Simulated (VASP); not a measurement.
# How long does r²SCAN take for ThMn?

The system is a crystal of composition ThMn. A run at the r²SCAN level (2 atoms, 10×10×10 k mesh) took 6.7 min in VASP, with 1 MPI rank on an Intel Xeon.

Cell: 2 atoms, space group Pm-3m, edges of 3.680 Å, angles of 90°, 24.91 Å³ per atom. Single point with populations, run with VASP 6.6.1. Settings: plane waves to 800 eV with PAW (Mn_pv, Th); a 10×10×10 k mesh; spin-polarised. r²SCAN took 6.7 min with 1 MPI rank on an Intel Xeon. Result: no gap, pressure 0.1 GPa, net moment 3.30 μB.

The time of r²SCAN includes a first step with PBE, which took 95 s.

Another cell: 2 atoms, space group Pm-3m, edges of 3.646 Å, angles of 90°, 24.23 Å³ per atom. Single point with populations, computed with VASP 6.6.1. Settings: plane waves to 500 eV with PAW (Mn_pv, Th); a 10×10×10 k mesh; spin-polarised. LDA took 2.7 min with 1 MPI rank on an AMD EPYC (Zen 3). Result: no gap, pressure −10.9 GPa, net moment 2.51 μB.

Each step of the r²SCAN run was launched with `mpirun -np 1 vasp_std > vasp.out`.

Times are wall-clock times, each measured once on a host shared with other jobs, which makes it rough. Results belong to these settings; their convergence is not shown here.
